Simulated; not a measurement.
# The cost of calculations on EuAu2Si2

The system is a crystal of composition EuAu2Si2. A relaxation of cell and atoms at the r²SCAN level (5 atoms, 6×6×6 k mesh) took 84 s, on 8 threads of an Arm Neoverse N1.

Starting cell: 5 atoms, space group I4/mmm, edges of 6.255 Å, angles of 140.7°, 140.7° and 56.7°, 19.45 Å³ per atom. Relaxations of cell and atoms, computed with an electronic-structure code. Further output: populations. Settings: a 6×6×6 k mesh; spin-polarised.

| Method | Basis | Relaxed volume (Å³/atom) | Gap (eV) | Net moment (μB) | Wall time | Hardware |
| --- | --- | --- | --- | --- | --- | --- |
| PBE | PAW, 420 eV | 19.52 | none | 6.82 | 32 s | 8 threads, AMD EPYC 7R43 (Zen 3) |
| PBEsol | PAW, 420 eV | 18.61 | none | 6.80 | 22 s | 8 threads, Arm Neoverse V2 |
| r²SCAN | PAW, 500 eV | 19.19 | none | 6.87 | 84 s | 8 threads, Arm Neoverse N1 |

No ratio to PBE is drawn for r²SCAN, since the runs differ in hardware and settings.

The r²SCAN run was launched with `dft run input.yaml --threads 8 --pin off --max-ram 14336MiB --backend cpu --events-out ev --progress --plain --runs-dir out`.

Each time is the wall time of a single run on a shared host, where other jobs can slow it. The program was a development build of December 2026, and later builds may differ in speed. With spin, its times can include a search for a lower state. Some runs may not have reached the lowest state. The results hold for the settings shown, and need not be converged.
